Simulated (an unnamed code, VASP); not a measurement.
W17SiSe35 at 3 levels of theory: results, times and hardware

The system is a supercell of composition W17SiSe35. A run at the PBE0 level (53 atoms, 1×1×1 k mesh) needed 4.5 min in VASP, with 4 MPI ranks on an Intel Xeon 6975P-C (Granite Rapids).

Cell: 53 atoms, edges of 9.750, 9.750 and 12.826 Å, angles of 90°, 90° and 120°, 19.92 Å³ per atom. Single points with forces, computed with the unnamed code. Settings: no spin polarisation. Each run used one NVIDIA H100 GPU and 2 threads of an AMD EPYC 7R13 (Zen 3).

Method  Basis                         k mesh         Gap (eV)  Largest force (eV/Å)
PBE     PAW (an earlier set), 420 eV  2×2×2 shifted  0.40      0.347
r²SCAN  PAW (an earlier set), 500 eV  1×1×1 shifted  0.55      0.449

Cell: 53 atoms, edges of 9.750, 9.750 and 12.826 Å, angles of 90°, 90° and 120°, 19.92 Å³ per atom. Its atoms' positions may differ from those above. Single points with forces and stress, run with VASP 6.6.1. Settings: plane waves to 400 eV with PAW (Se, Si, W_sv); a 1×1×1 k mesh; no spin polarisation.

Method  Gap (eV)  Pressure (GPa)  Largest force (eV/Å)  Wall time  Hardware                                                 Notes
PBE     –         6.7             0.068                 4.8 min    1 MPI rank, Intel Xeon Platinum 8488C (Sapphire Rapids)
PBE0    1.41      1.5             0.604                 4.5 min    4 MPI ranks, Intel Xeon 6975P-C (Granite Rapids)         PRECFOCK = Fast

No cost ratio is given, since the runs differ in hardware and settings. The time of PBE0 includes a first step with PBE, which took 57 s. A busy host probably lengthened the run of PBE.

Each step of the PBE0 run was launched with:
    mpirun -np 4 vasp_gam > vasp.out

Times are wall-clock times, each measured once on a shared host, where other jobs can slow it. The unnamed code was a development build of December 2026. Gaps lie between the cell's highest filled and lowest empty level on the k mesh. The 1×1×1 mesh is coarse, and a denser one would cost more. Results belong to these settings; their convergence is not shown here.
